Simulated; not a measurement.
# The cost of calculations on GaSiNH6O

GaSiNH6O (SMILES [NH2][GaH][O][SiH3]) has 10 atoms, and is taken here as neutral and with spin multiplicity 1. A run at the CCSD(T)/def2-TZVPP level (236 basis functions) needed 2.1 min, on 4 threads of an Arm Neoverse V2. Every run below took under five minutes.

Neighbour distances include: Ga–O 1.79 Å, Ga–N 1.80 Å, Si–O 1.62 Å, Ga–H 1.55 Å. Single points, computed with an electronic-structure code. Each one ran with 4 threads of an Arm Neoverse V2.

| Method | Basis | Energy (hartree) | Correlation energy (hartree) | HOMO–LUMO gap (eV) | Dipole (D) | Wall time | Notes |
| --- | --- | --- | --- | --- | --- | --- | --- |
| BLYP-D4 | def2-TZVPP (236 functions) | −2348.12985 | – | 4.91 | – | 1.8 s |  |
| revPBE-D4 | def2-TZVPP (236 functions) | −2347.85278 | – | 5.03 | – | 1.8 s |  |
| B97M-V | def2-TZVPP (236 functions) | −2347.61040 | – | 5.40 | – | 7.0 s |  |
| r²SCAN-D4 | def2-TZVPP (236 functions) | −2347.98203 | – | 5.58 | 2.22 | 3.9 s | also forces |
| HSE06-D4 | def2-TZVPP (236 functions) | −2347.55058 | – | 6.37 | – | 3.0 s |  |
| LC-ωPBE | def2-TZVPP (236 functions) | −2347.67150 | – | 12.07 | – | 2.3 s |  |
| PBE0-D4 | def2-TZVPP (236 functions) | −2347.56475 | – | 7.15 | – | 2.7 s |  |
| B2PLYP | def2-TZVPP (236 functions) | −2347.51029 | – | – | – | 4.5 s | 16 frozen orbitals |
| MP2 | def2-QZVPP (453 functions) | −2346.31310 | −1.10023 | – | – | 18 s | 16 frozen orbitals |
| RPA@PBE | def2-TZVPP (236 functions) | −2346.39585 | −1.31305 | – | – | 4.7 s | 16 frozen orbitals |
| CCSD(T) | def2-TZVPP (236 functions) | −2346.02110 | −0.86542 | – | – | 2.1 min | 16 frozen orbitals |

On like hardware and at like settings, B2PLYP/def2-TZVPP took about 2.6 times as long as BLYP-D4/def2-TZVPP, RPA@PBE/def2-TZVPP about 2.7 times and CCSD(T)/def2-TZVPP about 72 times. No ratio to BLYP-D4/def2-TZVPP is drawn for r²SCAN-D4/def2-TZVPP or MP2/def2-QZVPP, since the runs differ in settings.

Neighbour distances at the start include: Ga–O 1.74 Å, Ga–N 1.82 Å, Si–O 1.63 Å, Ga–H 1.52 Å. Geometry optimisations, computed with an electronic-structure code.

| Method | Basis | Energy (hartree) | Dipole (D) | Wall time | Hardware |
| --- | --- | --- | --- | --- | --- |
| r²SCAN-D4 | def2-SVP (108 functions) | −2347.46527 | 2.26 | 89 s | 2 threads, Arm Neoverse V1 |
| PBE0-D4 | def2-TZVP (183 functions) | −2347.56219 | 2.19 | 98 s | 4 threads, Arm Neoverse V2 |

No cost ratio is given, since the runs differ in hardware and settings.

The CCSD(T)/def2-TZVPP run was launched with `dft run in.yaml --threads 4 --pin off --events-out ev --progress --plain --max-ram 10444MiB`.

Times are wall-clock times, each measured once on a host shared with other jobs, which makes it rough. The times of the program are those of a development build of December 2026. Unless noted, its times include a search for a lower state from other starts. The results hold for the settings shown, and need not be converged.
